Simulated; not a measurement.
# The cost of calculations on SiOCl3

SiOCl3 (SMILES [O][Si](Cl)(Cl)Cl) has 5 atoms, and is taken here as neutral and with spin multiplicity 4, which need not be its ground state. A run at the PBE0-DH/def2-SVP level (86 basis functions) needed 16 s, on 4 threads of an Intel Xeon Platinum 8581C (Emerald Rapids). Every run below took under a minute.

Neighbour distances: Si–Cl 2.02 Å, Si–O 1.65 Å. Single point with forces, run with an electronic-structure code. Settings: x2c-TZVPPall (199 functions); restricted open-shell; density fitting. PBEsol took 27 s on 4 threads of an Intel Xeon Platinum 8581C (Emerald Rapids). Result: energy −1746.57846 hartree, dipole 0.54 D.

Another geometry was used too. Neighbour distances: Si–Cl 1.83 to 2.19 Å, Si–O 1.59 Å. The geometry need not be a minimum. Single point with forces, run with an electronic-structure code. Settings: def2-SVP (86 functions); unrestricted. PBE0-DH (21 frozen orbitals) took 16 s on 4 threads of an Intel Xeon Platinum 8581C (Emerald Rapids). Result: energy −1743.76588 hartree.

The PBE0-DH/def2-SVP run was launched with `dft run in.yaml --threads 4 --pin off --events-out ev --progress --plain --max-ram 10444MiB`.

Each time is the wall time of a single run on a shared host, where other jobs can slow it. The program was a development build of December 2026, and later builds may differ in speed. Unless noted, its times include a search for a lower state from other starts. Results belong to these settings; their convergence is not shown here.
